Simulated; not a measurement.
# How long does r²SCAN take for Li2TaO3?

The system is a crystal of composition Li2TaO3. A run at the r²SCAN level (12 atoms, 8×8×6 k mesh) finished in 73 s, on 1 thread of an Intel Xeon at 2.7 GHz.

Cell: 12 atoms, space group C2/c, edges of 5.137 Å, angles of 101.1°, 101.1° and 117.3°, 9.32 Å³ per atom. Single points with forces and stress, run with an electronic-structure code. Settings: no spin polarisation. Each run used 1 thread of an Intel Xeon at 2.7 GHz.
- PBE (plane waves to 420 eV with PAW; 6×6×4 mesh): 14 s; no gap, pressure 0.1 GPa, largest force 0.035 eV/Å
- r²SCAN (plane waves to 500 eV with PAW; 8×8×6 mesh): 73 s; no gap, pressure −4.9 GPa, largest force 0.255 eV/Å

No cost ratio is given, since the runs differ in settings.

The r²SCAN run was launched with `dft run input.yaml --threads 1 --pin off --max-ram 2560MiB --backend cpu --events-out ev --progress --plain --runs-dir out`.

Times are wall-clock times, each measured once on a shared host, where other jobs can slow it. The program was a development build of December 2026, and later builds may differ in speed. Results belong to these settings; their convergence is not shown here.
